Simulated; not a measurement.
# How long does CCSD(T) take for AlSiH5O6?

AlSiH5O6 has 13 atoms, and is taken here as neutral and with spin multiplicity 1. A run at the CCSD(T)/def2-QZVPP level (616 basis functions) took 2.5 min, on one NVIDIA H100 GPU and 4 threads of an AMD EPYC 7R13 (Zen 3).

Neighbour distances: Al–Si 2.61 Å, Si–O 1.61 to 1.74 Å, Al–O 1.71 to 1.98 Å, O–H 0.96 Å. Single points, computed with an electronic-structure code. Each run used one NVIDIA H100 GPU and 4 threads of an AMD EPYC 7R13 (Zen 3).

| Method | Basis | Energy (hartree) | Dipole (D) | Wall time | Notes |
| --- | --- | --- | --- | --- | --- |
| LDA | def2-TZVPP | −981.50812 | 2.77 | 1.9 s | also forces |
| PBE-D4 | def2-TZVPP | −986.16856 | 2.77 | 1.9 s | also forces |
| B97M-V | def2-TZVPP | −986.65284 | 2.80 | 3.2 s | also forces |
| r²SCAN-D4 | def2-TZVPP | −986.66786 | 2.81 | 2.4 s | also forces |
| B3LYP-D4 | def2-TZVPP | −986.98458 | 2.81 | 1.7 s | also forces |
| PBE0-D4 | def2-TZVPP | −986.21616 | 2.82 | 2.2 s | also forces |
| ωB97M-V | def2-TZVPP | −986.77879 | 2.83 | 3.7 s | also forces |
| PBE-QIDH | def2-TZVPP | −985.99010 | – | 2.3 s |  |
| MP2 | def2-TZVPP | −985.22972 | – | 1.8 s |  |
| CCSD(T) | def2-TZVPP | −985.29905 | – | 6.5 s |  |
| CCSD(T) | def2-QZVPP (616 functions) | −985.46745 | – | 2.5 min |  |

No ratio to PBE-D4/def2-TZVPP is drawn for the higher levels, because of different settings or a GPU on a shared host.

Each time is the wall time of a single run on a host shared with other jobs, which makes it rough. Other jobs may have used the GPU too. The program was a development build of December 2026, and later builds may differ in speed. Unless noted, its times include a search for a lower state from other starts. The results hold for the settings shown, and need not be converged.
